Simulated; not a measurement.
# What r²SCAN and B3LYP cost for BNH5F

BNH5F has 8 atoms, and is taken here as neutral and with spin multiplicity 1. A geometry optimisation at the B3LYP/def2-SVP level (67 basis functions) finished in 31 s, on 1 thread of an Intel Xeon 6975P-C (Granite Rapids). Every run below took under a minute.

Neighbour distances at the start include: B–F 1.33 Å, B–N 1.39 Å, N–H 1.01 Å, B–H 1.21 Å. No bond of normal length joins BNH3F and H2, which come within 2.13 Å. Geometry optimisation, computed with an electronic-structure code. Settings: def2-SVP (67 functions). B3LYP took 31 s on 1 thread of an Intel Xeon 6975P-C (Granite Rapids). Result: energy −182.39356 hartree, dipole 2.74 D.

Neighbour distances at the start include: B–F 1.33 Å, B–N 1.39 Å, N–H 1.01 Å, B–H 1.21 Å. No bond of normal length joins BNH3F and H2, which come within 2.13 Å. Geometry optimisation, run with an electronic-structure code. Settings: def2-SVP (67 functions). r²SCAN-D4 took 26 s on 2 threads of an Arm Neoverse V2. Result: energy −182.28596 hartree, dipole 2.66 D.

The B3LYP run was launched with `dft run input.yaml --threads 1 --pin off --max-ram 2048MiB --backend cpu --events-out ev --progress --plain --runs-dir out`.

Each time is the wall time of a single run on a shared host, where other jobs can slow it. The times of the program are those of a development build of December 2026. Unless noted, its times include a search for a lower state from other starts. Results belong to these settings; their convergence is not shown here.
